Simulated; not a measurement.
# The cost of calculations on AlSn2H7

AlSn2H7 (SMILES [AlH2][SnH2][SnH3]) has 10 atoms, and is taken here as neutral and with spin multiplicity 3, which need not be its ground state. A run at the PBE0/def2-TZVPD level (218 basis functions) needed 17 s, on 2 threads of an Arm Neoverse V1. Every run below took under a minute.

Neighbour distances: Sn–Sn 2.79 Å, Al–Sn 2.65 Å, Sn–H 1.72 Å, Al–H 1.59 Å. Single point, computed with an electronic-structure code. Settings: def2-TZVPD (218 functions); unrestricted; core potential. PBE0 took 17 s on 2 threads of an Arm Neoverse V1. Result: energy −674.98797 hartree.

Another geometry was used too. Neighbour distances: Sn–Sn 2.79 Å, Al–Sn 2.64 Å, Sn–H 1.72 Å, Al–H 1.59 Å. Single point, run with an electronic-structure code. Settings: def2-SVP (105 functions); unrestricted; no search from other starts; core potential. r²SCAN-D4 took 5.4 s on 2 threads of an Arm Neoverse V1. Result: energy −675.12776 hartree.

The PBE0/def2-TZVPD run was launched with `dft run input.yaml --threads 2 --pin off --max-ram 4350MiB --events-out events.jsonl --progress --plain --runs-dir runs`.

Times are wall-clock times, each measured once on a shared host, where other jobs can slow it. The times of the program are those of a development build of December 2026. Unless noted, its times include a search for a lower state from other starts. Results belong to these settings; their convergence is not shown here.
